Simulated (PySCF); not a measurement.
# How long does r²SCAN take for CeF4?

CeF4 has 5 atoms, and is taken here as neutral and with spin multiplicity 1. A run at the r²SCAN level (86 basis functions) finished in 4.4 s in PySCF, on 2 threads of an Arm Neoverse V2, building on an earlier run. Every run below took under ten seconds.

Neighbour distances: Ce–F 2.03 Å. Single points with forces, run with PySCF 2.14.0. Settings: Ce lcecp-2-SVP with ECP46, F def2-SVP (86 functions); density fitting; started from an earlier run. Each one ran with 2 threads of an Arm Neoverse V2.

| Method | Energy (hartree) | HOMO–LUMO gap (eV) | Wall time |
| --- | --- | --- | --- |
| TPSS | −437.97671 | 7.68 | 4.7 s |
| r²SCAN | −437.79359 | 8.06 | 4.4 s |

No cost ratio is given, because of a start from an earlier run.

The r²SCAN run was launched with `OMP_NUM_THREADS=2 python run.py`.

Times are wall-clock times, each measured once on a host shared with other jobs, which makes it rough. Results belong to these settings; their convergence is not shown here.
